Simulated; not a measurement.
ZnSiH3OF: results and run times by method

ZnSiH3OF has 7 atoms, and is taken here as neutral and with spin multiplicity 1. A run at the CCSD(T)/def2-TZVPP level (210 basis functions) finished in 18 s, on 4 threads of an Intel Xeon 6975P-C (Granite Rapids).

Neighbour distances: Si–F 1.60 Å, Si–O 1.63 Å, Si–H 1.47 to 1.48 Å, O–H 0.96 Å. No bond of normal length joins SiH3OF and Zn, which come within 2.93 Å. Single points, computed with an electronic-structure code. Each one ran with 4 threads of an Intel Xeon 6975P-C (Granite Rapids).

Method     Basis                       Energy (hartree)  Correlation energy (hartree)  HOMO–LUMO gap (eV)  Dipole (D)  Wall time  Notes
BLYP-D4    def2-TZVPP (210 functions)  −2246.04486       –                             4.43                –           0.85 s
revPBE-D4  def2-TZVPP (210 functions)  −2245.73260       –                             4.40                –           0.80 s
B97M-V     def2-TZVPP (210 functions)  −2245.47205       –                             4.42                –           2.4 s
r²SCAN-D4  def2-TZVPP (210 functions)  −2245.83796       –                             4.91                1.68        1.7 s      also forces
HSE06-D4   def2-TZVPP (210 functions)  −2245.39784       –                             5.05                –           1.4 s
PBE0-D4    def2-TZVPP (210 functions)  −2245.41371       –                             5.81                –           1.3 s
ωB97X-V    def2-TZVPP (210 functions)  −2245.68007       –                             9.62                –           2.8 s
PBE-QIDH   def2-TZVPP (210 functions)  −2245.05580       –                             –                   –           2.1 s      16 frozen orbitals
MP2        def2-QZVPP (374 functions)  −2244.25763       −1.20074                      –                   –           7.0 s      16 frozen orbitals
RPA@PBE    def2-TZVPP (210 functions)  −2244.51849       −1.59410                      –                   –           1.9 s      16 frozen orbitals
CCSD(T)    def2-TZVPP (210 functions)  −2244.11780       −1.11934                      –                   –           18 s       16 frozen orbitals

With matching settings and hardware, PBE-QIDH/def2-TZVPP took about 0.89 times as long as B97M-V/def2-TZVPP, RPA@PBE/def2-TZVPP about 0.79 times and CCSD(T)/def2-TZVPP about 7.4 times. A ratio under one can come from fewer iterations or a quieter host. No ratio to B97M-V/def2-TZVPP is drawn for MP2/def2-QZVPP, since the runs differ in settings.

The CCSD(T)/def2-TZVPP run was launched with:
    dft run in.yaml --threads 4 --pin off --events-out ev --progress --plain --max-ram 10444MiB

Times are wall-clock times, each measured once on a host shared with other jobs, which makes it rough. The times of the program are those of a development build of December 2026. Unless noted, its times include a search for a lower state from other starts. The results hold for the settings shown, and need not be converged.
